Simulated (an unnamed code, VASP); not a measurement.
# MgLaTl: results and run times by method

The system is a crystal of composition MgLaTl. A run at the PBE0 level (9 atoms, 2×2×2 k mesh) took 35 min in VASP, with 1 MPI rank on an Intel Xeon Platinum 8259CL (Cascade Lake).

Starting cell: 9 atoms, space group P-62m, edges of 7.813, 7.813 and 4.778 Å, angles of 90°, 90° and 120°, 28.07 Å³ per atom. Relaxation of cell and atoms, computed with the unnamed code. Settings: plane waves to 500 eV with PAW (an earlier set); a 5×5×7 k mesh; no spin polarisation; r²SCAN. Result: relaxed volume 28.66 Å³/atom, no gap.

Another cell: 9 atoms, space group P-62m, edges of 7.791, 7.791 and 4.765 Å, angles of 90°, 90° and 120°, 27.84 Å³ per atom. Single point with forces, stress and fields on a grid, computed with VASP 6.6.1. Settings: plane waves to 520 eV with PAW (La, Mg, Tl_d); a 2×2×2 k mesh; no spin polarisation. PBE0 (PRECFOCK = Fast) took 35 min with 1 MPI rank on an Intel Xeon Platinum 8259CL (Cascade Lake). Result: gap 0.71 eV, pressure 1.4 GPa, largest force 0.043 eV/Å.

The time of PBE0 includes a first step with PBE, which took 1.9 min.

Each step of the PBE0 run was launched with `mpirun -np 1 vasp_std > vasp.out`.

Times are wall-clock times, each measured once on a host shared with other jobs, which makes it rough. Gaps are read on the k mesh, which can miss the band edges. Results belong to these settings; their convergence is not shown here.
